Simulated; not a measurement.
# Timings for In3P3: PBE, B3LYP and more

In3P3 has 6 atoms, and is taken here as neutral and with spin multiplicity 3, which need not be its ground state. A run at the B3LYP-D4/def2-TZVPD level (297 basis functions) needed 24 s, on 4 threads of an Arm Neoverse V1, building on an earlier run.

Neighbour distances: In–In 3.18 Å, In–P 2.77 to 3.03 Å, P–P 2.22 to 2.25 Å. Single points, run with an electronic-structure code. Settings: def2-TZVPD (297 functions); unrestricted; no search from other starts; core potential. Hardware for each run: 4 threads of an Arm Neoverse V1.
- PBE-D4 (started from an earlier run): 14 s; energy −1594.20200 hartree
- B3LYP-D4 (started from an earlier run): 24 s; energy −1594.89096 hartree
- PBE0-D4: 31 s; energy −1594.25858 hartree

No ratio to PBE-D4 is drawn for B3LYP-D4 or PBE0-D4, because of different settings or a start from an earlier run.

The B3LYP-D4 run was launched with `dft run in.yaml --threads 4 --pin off --events-out ev --progress --plain --max-ram 4787MiB`.

Times are wall-clock times, each measured once on a shared host, where other jobs can slow it. The program was a development build of December 2026, and later builds may differ in speed. Results belong to these settings; their convergence is not shown here.
